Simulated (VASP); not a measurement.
# NaAl2O3 at 2 levels of theory: results, times and hardware

The system is a crystal of composition NaAl2O3. A run at the r²SCAN level (6 atoms, 10×10×4 k mesh) needed 12 min in VASP, with 1 MPI rank on a virtual AMD Turin.

Cell: 6 atoms, space group P4mm, edges of 3.486, 3.486 and 7.697 Å, angles of 90°, 15.59 Å³ per atom. Single points with forces and stress, computed with VASP 6.6.1. Settings: a 10×10×4 k mesh; no spin polarisation.

| Method | Basis | Gap (eV) | Pressure (GPa) | Largest force (eV/Å) | Wall time | Hardware | Notes |
| --- | --- | --- | --- | --- | --- | --- | --- |
| PBE | PAW (Al, Na_pv, O), 600 eV | none | −0.1 | 0.069 | 1.8 min | 1 MPI rank, Intel Xeon (Emerald Rapids) | also fields on a grid |
| r²SCAN | PAW (Al, Na_pv, O), 660 eV | none | −3.8 | 0.410 | 12 min | 1 MPI rank, virtual AMD Turin |  |

No ratio is drawn from the two times, since the runs differ in hardware and settings. The time of r²SCAN includes a first step with PBE, which took 1.9 min. A busy host probably lengthened the run of r²SCAN.

Each step of the r²SCAN run was launched with `mpirun -np 1 vasp_std > vasp.out`.

Each time is the wall time of a single run on a host shared with other jobs, which makes it rough. Results belong to these settings; their convergence is not shown here.
